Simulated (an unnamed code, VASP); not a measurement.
BaSr3O4 at 2 levels of theory: results, times and hardware

The system is a crystal of composition BaSr3O4. A relaxation of cell and atoms at the r²SCAN+rVV10 level (8 atoms, 6×6×6 k mesh) needed 41 s in the unnamed code, on 4 threads of an Arm Neoverse V1.

Starting cell: 8 atoms, space group I4/mmm, edges of 6.395 Å, angles of 131.7°, 131.7° and 70.6°, 17.83 Å³ per atom. Relaxation of cell and atoms, computed with the unnamed code. Settings: plane waves to 500 eV with PAW; a 6×6×6 k mesh; no spin polarisation. r²SCAN+rVV10 took 41 s on 4 threads of an Arm Neoverse V1. Result: relaxed volume 18.05 Å³/atom, gap 2.91 eV.

Starting cell: 8 atoms, space group I4/mmm, edges of 6.510 Å, angles of 131.6°, 131.6° and 70.9°, 18.90 Å³ per atom. Relaxation of cell and atoms, computed with VASP 6.6.1. Settings: plane waves to 600 eV with PAW (Ba_sv, O, Sr_sv); a 6×6×6 k mesh; no spin polarisation; PBEsol. Result: relaxed volume 18.05 Å³/atom, gap 2.35 eV.

The r²SCAN+rVV10 run was launched with:
    dft run input.yaml --threads 4 --pin off --max-ram 4608MiB --backend cpu --events-out ev --progress --plain --runs-dir out

Each time is the wall time of a single run on a shared host, where other jobs can slow it. The times of the unnamed code are those of a development build of December 2026. Gaps are read on the k mesh, which can miss the band edges. Results belong to these settings; their convergence is not shown here.
